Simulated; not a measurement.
# How long does HSE06 take for AlSi3C3N?

The system is a periodic cell of composition AlSi3C3N. A run at the HSE06 level (96 atoms, 1×1×1 k mesh) took 3.3 min, on 7 threads of an Arm Neoverse V2. Every run below took under five minutes.

Cell: 96 atoms, space group P1, edges of 9.274, 10.724 and 10.080 Å, angles of 90°, 10.44 Å³ per atom. Single points with forces, populations and analysis of states, computed with an electronic-structure code. Settings: a 1×1×1 k mesh; no spin polarisation. Hardware for each run: 7 threads of an Arm Neoverse V2.

| Method | Basis | Gap (eV) | Largest force (eV/Å) | Wall time |
| --- | --- | --- | --- | --- |
| r²SCAN | PAW, 500 eV | 1.98 | 0.327 | 25 s |
| HSE06 | PAW, 420 eV | 2.60 | 0.256 | 3.3 min |

No ratio is drawn from the two times, since the runs differ in settings.

Each time is the wall time of a single run on a shared host, where other jobs can slow it. The program was a development build of December 2026, and later builds may differ in speed. Gaps are read on the k mesh, which can miss the band edges. The results hold for the settings shown, and need not be converged.
